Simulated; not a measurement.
PtIn2Cl6 at 3 levels of theory: results, times and hardware

The system is a crystal of composition PtIn2Cl6. A run at the r²SCAN level (9 atoms, 6×6×6 k mesh) needed 2.4 min, on 1 thread of an Intel Xeon Platinum 8488C (Sapphire Rapids). Every run below took under five minutes.

Cell: 9 atoms, space group Fm-3m, edges of 7.082 Å, angles of 60°, 27.91 Å³ per atom. Single points with forces, stress, bands on a path, DOS, Bader charges and populations, computed with an electronic-structure code. Settings: a 6×6×6 k mesh; no spin polarisation. Each run used 1 thread of an Intel Xeon Platinum 8488C (Sapphire Rapids).

Method  Basis        Gap (eV)  Pressure (GPa)  Largest force (eV/Å)  Wall time  Notes
LDA     PAW, 420 eV  1.18      −4.1            0.465                 1.7 min    also fields on a grid
PBE     PAW, 420 eV  1.25      0.0             0.003                 1.9 min    also fields on a grid
r²SCAN  PAW, 500 eV  1.40      −1.3            0.131                 2.4 min

No ratio to PBE is drawn for r²SCAN, since the runs differ in settings.

The r²SCAN run was launched with:
    dft run input.yaml --threads 1 --pin off --max-ram 2560MiB --backend cpu --events-out ev --progress --plain --runs-dir out

Times are wall-clock times, each measured once on a shared host, where other jobs can slow it. The program was a development build of December 2026, and later builds may differ in speed. Gaps are read on the k mesh, which can miss the band edges. The results hold for the settings shown, and need not be converged.
